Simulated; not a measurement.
# Timings for C2H6O2: PBE, CCSD(T) and more

C2H6O2 (SMILES COC=O.[H][H]) has 10 atoms, and is taken here as neutral and with spin multiplicity 1. A run at the CCSD(T)/def2-TZVPPD level (256 basis functions) took 69 s, on 4 threads of an Intel Xeon Platinum 8488C (Sapphire Rapids).

Neighbour distances: C–O 1.20 to 1.43 Å, C–H 1.09 to 1.10 Å, H–H 0.75 Å. No bond of normal length joins H2 and C2H4O2, which come within 2.68 Å. Single points, computed with an electronic-structure code. Each run used 4 threads of an Intel Xeon Platinum 8488C (Sapphire Rapids).

| Method | Basis | Energy (hartree) | Correlation energy (hartree) | Wall time | Notes |
| --- | --- | --- | --- | --- | --- |
| PBE-D4 | def2-TZVPPD (256 functions) | −230.07546 | – | 1.1 s |  |
| revPBE-D4 | def2-TZVPPD (256 functions) | −230.28801 | – | 1.3 s |  |
| B97M-V | def2-TZVPPD (256 functions) | −230.28985 | – | 3.8 s |  |
| r²SCAN-D4 | def2-TZVPPD (256 functions) | −230.21446 | – | 1.9 s |  |
| HF | STO-3G (26 functions) | −225.91128 | – | 0.10 s |  |
| B3LYP-D4 | def2-TZVPPD (256 functions) | −230.35489 | – | 1.7 s |  |
| HSE06-D4 | def2-TZVPPD (256 functions) | −230.06730 | – | 1.6 s |  |
| ωB97M-V | def2-TZVPPD (256 functions) | −230.24359 | – | 4.0 s |  |
| B2PLYP | def2-TZVPPD (256 functions) | −230.16812 | – | 3.3 s | 4 frozen orbitals |
| MP2 | def2-QZVPPD (456 functions) | −229.92107 | −0.88978 | 16 s | 4 frozen orbitals |
| CCSD(T) | def2-TZVPPD (256 functions) | −229.91223 | −0.89126 | 69 s | 4 frozen orbitals |

At the same numerical settings on the same kind of machine, ωB97M-V/def2-TZVPPD took about 3.4 times as long as PBE-D4/def2-TZVPPD, B2PLYP/def2-TZVPPD about 2.8 times and CCSD(T)/def2-TZVPPD about 60 times. No ratio to PBE-D4/def2-TZVPPD is drawn for MP2/def2-QZVPPD, since the runs differ in settings.

The CCSD(T)/def2-TZVPPD run was launched with `dft run in.yaml --threads 4 --pin off --events-out ev --progress --plain --max-ram 9574MiB`.

Each time is the wall time of a single run on a host shared with other jobs, which makes it rough. The times of the program are those of a development build of December 2026. Unless noted, its times include a search for a lower state from other starts. Results belong to these settings; their convergence is not shown here.
